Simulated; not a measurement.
# CH6AlClSi at 2 levels of theory: results, times and hardware

CH6AlClSi (SMILES [SiH3][CH2][AlH][Cl]) has 10 atoms, and is taken here as neutral and with spin multiplicity 3, which need not be its ground state. A run at the PBE0/def2-TZVPD level (223 basis functions) needed 52 s, on 2 threads of an AMD EPYC (Zen 3). Every run below took under a minute.

Neighbour distances include: Al–Cl 2.12 Å, Si–C 1.89 Å, Al–C 1.95 Å, Si–H 1.51 Å. Single point, computed with an electronic-structure code. Settings: def2-TZVPD (223 functions); unrestricted. PBE0 took 52 s on 2 threads of an AMD EPYC (Zen 3). Result: energy −1033.32511 hartree.

Another geometry was used too. Neighbour distances include: Al–Cl 2.02 Å, Si–C 1.91 Å, Al–C 1.99 Å, Si–H 1.47 Å. Single point, run with an electronic-structure code. Settings: def2-SVP (98 functions); unrestricted; no search from other starts. r²SCAN-D4 took 8.8 s on 2 threads of an AMD EPYC (Zen 3). Result: energy −1033.27327 hartree.

The PBE0/def2-TZVPD run was launched with `dft run input.yaml --threads 2 --pin off --max-ram 4350MiB --events-out events.jsonl --progress --plain --runs-dir runs`.

Times are wall-clock times, each measured once on a host shared with other jobs, which makes it rough. The times of the program are those of a development build of December 2026. Unless noted, its times include a search for a lower state from other starts. The results hold for the settings shown, and need not be converged.
